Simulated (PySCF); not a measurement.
# C4H4BrClO at 2 levels of theory: results, times and hardware

C4H4BrClO (SMILES OC1CC(Br)=C1Cl) has 11 atoms, and is taken here as neutral and with spin multiplicity 1. A TDDFT calculation at the CAM-B3LYP/def2-SVPD level (203 basis functions) took 40 s in PySCF, on 1 thread of an Arm Neoverse V1. Every run below took under a minute.

Neighbour distances include: C–Br 1.87 Å, C–Cl 1.70 Å, C–O 1.38 Å, C–C 1.34 to 1.56 Å. TDDFT calculation with polarisability and fields on a grid, run with PySCF 2.14.0 (with in-house routines). Settings: def2-SVPD (203 functions); density fitting. CAM-B3LYP (6 singlets) took 40 s on 1 thread of an Arm Neoverse V1. Result: lowest singlet excitation 5.86 eV, HOMO–LUMO gap 8.97 eV.

The geometry is the same as above. Single point, run with PySCF 2.14.0 (with in-house routines). Settings: def2-SVP (140 functions); density fitting; continuum solvent, dimethylsulfoxide. revPBE took 6.2 s on 1 thread of an Arm Neoverse V1. Result: energy −3263.36704 hartree, HOMO–LUMO gap 4.69 eV, dipole 1.59 D.

Each time is the wall time of a single run on a shared host, where other jobs can slow it. The results hold for the settings shown, and need not be converged.
